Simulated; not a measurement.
# C2H4F: results and run times by method

C2H4F (SMILES [CH2+]CF) has 7 atoms, and is taken here with a charge of +1 and with spin multiplicity 3, which need not be its ground state. A run at the CCSD(T)/def2-TZVPP level (149 basis functions) took 2.0 min, on 1 thread of an Arm Neoverse V1. Every run below took under five minutes.

Neighbour distances: C–F 1.30 Å, C–C 1.43 Å, C–H 1.10 to 1.17 Å. Single points, run with an electronic-structure code. Settings: unrestricted. Each one ran with 1 thread of an Arm Neoverse V1.

| Method | Basis | Energy (hartree) | Correlation energy (hartree) | Wall time | Notes |
| --- | --- | --- | --- | --- | --- |
| PBE0 | def2-TZVPD (150 functions) | −177.84009 | – | 5.7 s | also forces |
| CCSD(T) | def2-TZVPP (149 functions) | −177.69154 | −0.59073 | 2.0 min | 3 frozen orbitals |

No ratio is drawn from the two times, since the runs differ in settings.

The CCSD(T)/def2-TZVPP run was launched with `dft run input.yaml --threads 1 --pin off --max-ram 2610MiB --events-out events.jsonl --progress --plain --runs-dir runs`.

Each time is the wall time of a single run on a shared host, where other jobs can slow it. The program was a development build of December 2026, and later builds may differ in speed. Unless noted, its times include a search for a lower state from other starts. The results hold for the settings shown, and need not be converged.
